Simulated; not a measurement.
# CH5FN2OW at 11 levels of theory: results, times and hardware

CH5FN2OW (SMILES C[N]=[W]([NH2])(=[O])[F]) has 11 atoms, and is taken here as neutral and with spin multiplicity 1. A run at the CCSD(T)/def2-TZVPP level (281 basis functions) finished in 13 min, on 4 threads of an Arm Neoverse V1.

Neighbour distances include: W–F 1.88 Å, W–O 1.71 Å, W–N 1.75 to 1.94 Å, C–N 1.42 Å. Single points, run with an electronic-structure code. Settings: core potential. Hardware for each run: 4 threads of an Arm Neoverse V1.

| Method | Basis | Energy (hartree) | Correlation energy (hartree) | HOMO–LUMO gap (eV) | Dipole (D) | Wall time | Notes |
| --- | --- | --- | --- | --- | --- | --- | --- |
| BLYP-D4 | def2-TZVPP (281 functions) | −393.06920 | – | 4.39 | – | 3.4 s |  |
| revPBE-D4 | def2-TZVPP (281 functions) | −393.12070 | – | 4.43 | – | 3.1 s |  |
| B97M-V | def2-TZVPP (281 functions) | −393.03538 | – | 4.91 | – | 16 s |  |
| r²SCAN-D4 | def2-TZVPP (281 functions) | −392.99995 | – | 4.80 | 3.34 | 7.5 s | also forces |
| CAM-B3LYP-D4 | def2-TZVPP (281 functions) | −392.94640 | – | 8.99 | – | 5.5 s |  |
| HSE06-D4 | def2-TZVPP (281 functions) | −392.73644 | – | 5.79 | – | 4.7 s |  |
| PBE0-D4 | def2-TZVPP (281 functions) | −392.75229 | – | 6.57 | – | 4.3 s |  |
| PBE-QIDH | def2-TZVPP (281 functions) | −392.60487 | – | – | – | 10 s | 5 frozen orbitals |
| MP2 | def2-QZVPP (516 functions) | −392.40714 | −1.74752 | – | – | 32 s | 5 frozen orbitals |
| RPA@PBE | def2-TZVPP (281 functions) | −392.88943 | −2.34249 | – | – | 11 s | 5 frozen orbitals |
| CCSD(T) | def2-TZVPP (281 functions) | −392.28229 | −1.63873 | – | – | 13 min | 5 frozen orbitals |

At the same numerical settings on the same kind of machine, PBE-QIDH/def2-TZVPP took about 2.9 times as long as BLYP-D4/def2-TZVPP, RPA@PBE/def2-TZVPP about 3.2 times and CCSD(T)/def2-TZVPP about 220 times. No ratio to BLYP-D4/def2-TZVPP is drawn for r²SCAN-D4/def2-TZVPP or MP2/def2-QZVPP, since the runs differ in settings.

The CCSD(T)/def2-TZVPP run was launched with `dft run in.yaml --threads 4 --pin off --events-out ev --progress --plain --max-ram 11315MiB`.

Each time is the wall time of a single run on a shared host, where other jobs can slow it. The program was a development build of December 2026, and later builds may differ in speed. Unless noted, its times include a search for a lower state from other starts. The results hold for the settings shown, and need not be converged.
